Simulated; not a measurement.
# C2H2Ga2: results and run times by method

C2H2Ga2 (SMILES [Ga][C]1=[CH][GaH]1) has 6 atoms, and is taken here as neutral and with spin multiplicity 3, which need not be its ground state. A run at the r²SCAN-D4/def2-SVP level (102 basis functions) finished in 5.4 s, on 2 threads of an Arm Neoverse V1. Every run below took under a minute.

Neighbour distances: Ga–C 2.14 to 2.19 Å, C–C 1.33 Å, Ga–H 1.86 Å, C–H 1.10 Å. Single points, computed with an electronic-structure code. Settings: unrestricted. Each one ran with 2 threads of an Arm Neoverse V1.

| Method | Basis | Energy (hartree) | Wall time | Notes |
| --- | --- | --- | --- | --- |
| r²SCAN-D4 | def2-SVP (102 functions) | −3926.35130 | 5.4 s | no search from other starts |
| HF | STO-3G (48 functions) | −3877.74338 | 35 s |  |

No cost ratio is given, since the runs differ in settings. ⟨S²⟩ of the unrestricted determinant reaches 3.57, against 2.00 for a pure spin state.

The r²SCAN-D4/def2-SVP run was launched with `dft run input.yaml --threads 2 --pin off --max-ram 4350MiB --events-out events.jsonl --progress --plain --runs-dir runs`.

Each time is the wall time of a single run on a shared host, where other jobs can slow it. The times of the program are those of a development build of December 2026. Unless noted, its times include a search for a lower state from other starts. The results hold for the settings shown, and need not be converged.
